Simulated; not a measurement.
# What PBEsol and HSE06 cost for Si49C48

The system is a supercell of composition Si49C48 with a charge of −1 per cell. A run at the HSE06 level (97 atoms, 1×1×1 shifted k mesh) needed 2.0 min, on one NVIDIA H100 GPU and 2 threads of an AMD EPYC 7R13 (Zen 3). Every run below took under five minutes.

Cell: 97 atoms, edges of 9.234, 10.663 and 10.076 Å, angles of 90°, 10.23 Å³ per atom. Single point with forces, populations and analysis of states, run with an electronic-structure code. Settings: plane waves to 420 eV with PAW; a 1×1×1 shifted k mesh; spin-polarised; symmetry off. HSE06 took 2.0 min on one NVIDIA H100 GPU and 2 threads of an AMD EPYC 7R13 (Zen 3). Result: largest force 0.504 eV/Å.

At one k point in this cell, the results of HSE06 may be off. The forces show that the atoms are well away from equilibrium.

Starting cell: 97 atoms, edges of 9.234, 10.663 and 10.076 Å, angles of 90°, 10.23 Å³ per atom. Its atoms' positions may differ from those above. Relaxation of the atoms, computed with an electronic-structure code. Further output: populations. Settings: plane waves to 420 eV with PAW; a 1×1×1 shifted k mesh; spin-polarised; symmetry off. PBEsol took 40 s on one NVIDIA H100 GPU and 2 threads of an AMD EPYC 7R13 (Zen 3). Result: gap 0.07 eV, net moment 0.93 μB.

The HSE06 run was launched with `dft run in.yaml --threads 2 --pin off --max-ram 20900MiB --runs-dir r --events-out ev --progress --plain --backend cuda --devices 0, --max-vram 18GiB`.

Each time is the wall time of a single run on a host shared with other jobs, which makes it rough. Other jobs may have used the GPU too. The times of the program are those of a development build of December 2026. With spin, its times can include a search for a lower state. Gaps lie between the cell's highest filled and lowest empty level on the k mesh. Results belong to these settings; their convergence is not shown here.
